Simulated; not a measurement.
# The cost of calculations on C2H4ClF

C2H4ClF (SMILES [CH2-][Cl+]CF) has 8 atoms, and is taken here as neutral and with spin multiplicity 1. A run at the r²SCAN-D4/def2-SVP level (80 basis functions) needed 1.2 s, on 2 threads of an Arm Neoverse V1. Every run below took under ten seconds.

Neighbour distances: C–Cl 1.63 to 2.09 Å, C–F 1.35 Å, C–H 1.08 Å. Single points, run with an electronic-structure code. Hardware for each run: 2 threads of an Arm Neoverse V1.

| Method | Basis | Energy (hartree) | Wall time | Notes |
| --- | --- | --- | --- | --- |
| r²SCAN-D4 | def2-SVP (80 functions) | −638.10021 | 1.2 s | no search from other starts |
| HF | STO-3G (28 functions) | −629.46218 | 0.10 s |  |

No ratio is drawn from the two times, since the runs differ in settings.

The r²SCAN-D4/def2-SVP run was launched with `dft run input.yaml --threads 2 --pin off --max-ram 4350MiB --events-out events.jsonl --progress --plain --runs-dir runs`.

Each time is the wall time of a single run on a shared host, where other jobs can slow it. The times of the program are those of a development build of December 2026. Unless noted, its times include a search for a lower state from other starts. Results belong to these settings; their convergence is not shown here.
